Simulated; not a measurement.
# What PBE and RPA@PBE cost for Zr6

Zr6 has 6 atoms, and is taken here with a charge of −1 and with spin multiplicity 2. A run at the RPA@PBE/def2-TZVPD level (240 basis functions) needed 13 s, on 4 threads of an AMD EPYC 9R45 (Zen 5), building on an earlier run. Every run below took under five minutes.

Neighbour distances: Zr–Zr 2.78 to 2.96 Å. Single points, run with an electronic-structure code. Settings: def2-TZVPD (240 functions); unrestricted; no search from other starts; core potential; started from an earlier run. Each run used 4 threads of an AMD EPYC 9R45 (Zen 5).

| Method | Energy (hartree) | Correlation energy (hartree) | Wall time | Notes |
| --- | --- | --- | --- | --- |
| PBE-D4 | −282.29960 | – | 11 s | also forces |
| r²SCAN-D4 | −282.26362 | – | 46 s |  |
| PBE0-D4 | −282.04469 | – | 54 s |  |
| r²SCANh-D4 | −282.14925 | – | 67 s |  |
| MP2 | −280.68098 | −1.90599 | 16 s | no frozen orbitals |
| RPA@PBE | −281.50736 | −3.04200 | 13 s | no frozen orbitals |

No ratio to PBE-D4 is drawn for the higher levels, since the runs differ in settings. The highest filled level lies above zero in at least one run, where the extra charge is then held only by the finite basis. ⟨S²⟩ of the unrestricted determinant reaches 7.86, against 0.75 for a pure spin state.

The RPA@PBE run was launched with `dft run in.yaml --threads 4 --pin off --events-out ev --progress --plain --max-ram 4787MiB`.

Times are wall-clock times, each measured once on a shared host, where other jobs can slow it. The program was a development build of December 2026, and later builds may differ in speed. The results hold for the settings shown, and need not be converged.
